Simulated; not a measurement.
Timings for B64N63Se: PBE, HSE06 and more

The system is a supercell of composition B64N63Se. A run at the HSE06 level (128 atoms, 1×1×1 shifted k mesh) finished in 65 s, on one NVIDIA H100 GPU and 4 threads of an AMD EPYC 7R13 (Zen 3), building on an earlier run. Every run below took under five minutes.

Cell: 128 atoms, edges of 9.953, 9.953 and 12.991 Å, angles of 90°, 90° and 120°, 8.71 Å³ per atom. Single points with forces, computed with an electronic-structure code. Settings: spin-polarised; total moment held. Hardware for each run: one NVIDIA H100 GPU and 4 threads of an AMD EPYC 7R13 (Zen 3).

Method  Basis                         k mesh         Gap (eV)  Largest force (eV/Å)  Net moment (μB)  Wall time  Notes
PBE     PAW (an earlier set), 420 eV  2×2×2 shifted  0.42      0.104                 1.00             24 s       started from an earlier run; also populations, field gradients and analysis of states
r²SCAN  PAW (an earlier set), 500 eV  1×1×1 shifted  0.81      0.165                 1.00             6.1 s
HSE06   PAW (an earlier set), 420 eV  1×1×1 shifted  1.17      0.351                 1.00             65 s       started from an earlier run; also populations, field gradients and analysis of states

No ratio to PBE is drawn for r²SCAN or HSE06, since the runs differ in settings.

Times are wall-clock times, each measured once on a host shared with other jobs, which makes it rough. Other jobs may have used the GPU too. The program was a development build of December 2026, and later builds may differ in speed. With spin, its times can include a search for a lower state. Gaps lie between the cell's highest filled and lowest empty level on the k mesh. The 1×1×1 mesh is coarse, and a denser one would cost more. Results belong to these settings; their convergence is not shown here.
